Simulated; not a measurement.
# Hf2ZrS6 at 2 levels of theory: results, times and hardware

The system is a crystal of composition Hf2ZrS6. A run at the r²SCAN level (9 atoms, 6×6×4 k mesh) took 5.3 min, on 1 thread of an Arm Neoverse V2. Every run below took under ten minutes.

Cell: 9 atoms, space group P-31m, edges of 6.344, 6.344 and 6.805 Å, angles of 90°, 90° and 120°, 26.36 Å³ per atom. Single points with forces, stress, bands on a path, DOS, Bader charges, populations and fields on a grid, computed with an electronic-structure code. Settings: a 6×6×4 k mesh; no spin polarisation. Hardware for each run: 1 thread of an Arm Neoverse V2.
- PBE (plane waves to 420 eV with PAW): 3.5 min; gap 1.20 eV, pressure 0.0 GPa, largest force 0.002 eV/Å
- r²SCAN (plane waves to 500 eV with PAW): 5.3 min; gap 1.53 eV, pressure −0.8 GPa, largest force 0.144 eV/Å

No cost ratio is given, since the runs differ in settings.

The r²SCAN run was launched with `dft run input.yaml --threads 1 --pin off --max-ram 2560MiB --backend cpu --events-out ev --progress --plain --runs-dir out`.

Times are wall-clock times, each measured once on a host shared with other jobs, which makes it rough. The times of the program are those of a development build of December 2026. Gaps are read on the k mesh, which can miss the band edges. The results hold for the settings shown, and need not be converged.
